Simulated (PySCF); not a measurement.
# Timings for C4H7O: PBE0 and ωB97X

C4H7O (SMILES [CH-]=CCOC) has 12 atoms, and is taken here with a charge of −1 and with spin multiplicity 1. A run at the ωB97X-D3(BJ)/ma-def2-TZVP level (217 basis functions) finished in 13 s in PySCF, on 1 thread of an Intel Xeon Platinum 8559C (Emerald Rapids).

Neighbour distances: C–O 1.39 to 1.44 Å, C–C 1.36 to 1.50 Å, C–H 1.10 to 1.12 Å. Single points, run with PySCF 2.14.0 (with in-house routines). Settings: density fitting. Each run used 1 thread of an Intel Xeon Platinum 8559C (Emerald Rapids).
- PBE0-D3(BJ) (def2-SV(P), 84 functions): 2.0 s; energy −231.29453 hartree, HOMO–LUMO gap 5.18 eV
- ωB97X-D3(BJ) (ma-def2-TZVP, 217 functions; continuum solvent, water): 13 s; energy −232.05329 hartree, HOMO–LUMO gap 8.69 eV

No ratio is drawn from the two times, since the runs differ in settings. The highest filled level lies above zero in at least one run, where the extra charge is then held only by the finite basis.

Times are wall-clock times, each measured once on a host shared with other jobs, which makes it rough. Results belong to these settings; their convergence is not shown here.
